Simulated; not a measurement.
# C27H11N9S9: results and run times by method

C27H11N9S9 (SMILES c1csc(-c2cnc(-c3cnc(-c4cnc(-c5cnc(-c6cnc(-c7cnc(-c8cnc(-c9cncs9)s8)s7)s6)s5)s4)s3)s2)n1) has 56 atoms, and is taken here as neutral and with spin multiplicity 1. A run at the PBE0-D4/def2-SVP level (721 basis functions) needed 8.0 s, on one NVIDIA H100 GPU and 4 threads of an AMD EPYC 7R13 (Zen 3), building on an earlier run. Every run below took under a minute.

Neighbour distances: C–S 1.73 to 1.77 Å, C–N 1.31 to 1.37 Å, C–C 1.38 to 1.44 Å, C–H 1.10 Å. Single points, computed with an electronic-structure code. Settings: def2-SVP (721 functions); no search from other starts; density fitting; started from an earlier run. Hardware for each run: one NVIDIA H100 GPU and 4 threads of an AMD EPYC 7R13 (Zen 3).

| Method | Energy (hartree) | HOMO–LUMO gap (eV) | Dipole (D) | Wall time | Notes |
| --- | --- | --- | --- | --- | --- |
| PBE-D4 | −5106.61687 | 1.41 | – | 6.0 s |  |
| r²SCAN-D4 | −5108.76001 | 1.51 | 2.91 | 10 s | also forces |
| PBE0-D4 | −5106.88211 | 2.63 | – | 8.0 s |  |

No ratio to PBE-D4 is drawn for r²SCAN-D4 or PBE0-D4, because of different settings or a start from an earlier run.

The PBE0-D4 run was launched with `dft run in.yaml --threads 4 --pin off --events-out ev --progress --plain --max-ram 66560MiB --backend cuda --devices 0, --max-vram 37GiB`.

Each time is the wall time of a single run on a host shared with other jobs, which makes it rough. Other jobs may have used the GPU too. The program was a development build of December 2026, and later builds may differ in speed. Results belong to these settings; their convergence is not shown here.
